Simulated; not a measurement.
# Timings for SnBrCl3: ωB97M-V, CCSD(T) and more

SnBrCl3 (SMILES [Cl][Sn]([Cl])([Cl])[Br]) has 5 atoms, and is taken here as neutral and with spin multiplicity 3, which need not be its ground state. A run at the CCSD(T)/def2-SVP level (112 basis functions) took 59 s, on 2 threads of an Arm Neoverse V2. Every run below took under ten minutes.

Neighbour distances: Sn–Br 2.90 Å, Sn–Cl 2.38 to 2.50 Å. Single points, run with an electronic-structure code. Settings: unrestricted; core potential. Each run used 2 threads of an Arm Neoverse V2.
- MP2 (def2-TZVPP, 224 functions; 28 frozen orbitals): 27 s; energy −4165.52131 hartree, correlation energy −1.12584 hartree
- CCSD(T) (def2-SVP, 112 functions; 28 frozen orbitals): 59 s; energy −4164.36559 hartree, correlation energy −0.76727 hartree

No cost ratio is given, since the runs differ in settings.

Another geometry was used too. Neighbour distances: Sn–Br 2.43 Å, Sn–Cl 2.29 Å. Single point with forces, run with an electronic-structure code. Settings: def2-mTZVP (138 functions); unrestricted; core potential. ωB97M-V took 5.9 min on 4 threads of an Arm Neoverse V2. Result: energy −4168.83036 hartree, dipole 5.26 D.

The CCSD(T)/def2-SVP run was launched with `dft run input.yaml --threads 2 --pin off --max-ram 5220MiB --events-out events.jsonl --progress --plain --runs-dir runs`.

Times are wall-clock times, each measured once on a shared host, where other jobs can slow it. The times of the program are those of a development build of December 2026. Unless noted, its times include a search for a lower state from other starts. Results belong to these settings; their convergence is not shown here.
